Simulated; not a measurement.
# C2H5Si: results and run times by method

C2H5Si has 8 atoms, and is taken here with a charge of +1 and with spin multiplicity 1. A run at the CCSD(T)/def2-TZVPP level (174 basis functions) took 22 s, on 2 threads of an Arm Neoverse V2.

Neighbour distances: Si–C 1.69 to 1.83 Å, C–H 1.09 to 1.10 Å. Single points, computed with an electronic-structure code. Settings: def2-TZVPP (174 functions). Each one ran with 2 threads of an Arm Neoverse V2.
- PBE-D4: 1.6 s; energy −368.12362 hartree
- r²SCAN-D4: 3.2 s; energy −368.30018 hartree
- B3LYP-D4: 2.0 s; energy −368.41069 hartree
- PBE0-D4: 2.1 s; energy −368.15646 hartree, HOMO–LUMO gap 4.61 eV
- ωB97M-V: 7.0 s; energy −368.30884 hartree
- CCSD(T) (7 frozen orbitals): 22 s; energy −367.75210 hartree, correlation energy −0.49282 hartree

On like hardware and at like settings, r²SCAN-D4 took about 2.0 times as long as PBE-D4, ωB97M-V about 4.4 times and CCSD(T) about 13 times.

The CCSD(T) run was launched with `dft run in.yaml --threads 2 --pin off --events-out ev --progress --plain --max-ram 4352MiB`.

Times are wall-clock times, each measured once on a host shared with other jobs, which makes it rough. The program was a development build of December 2026, and later builds may differ in speed. Unless noted, its times include a search for a lower state from other starts. The results hold for the settings shown, and need not be converged.
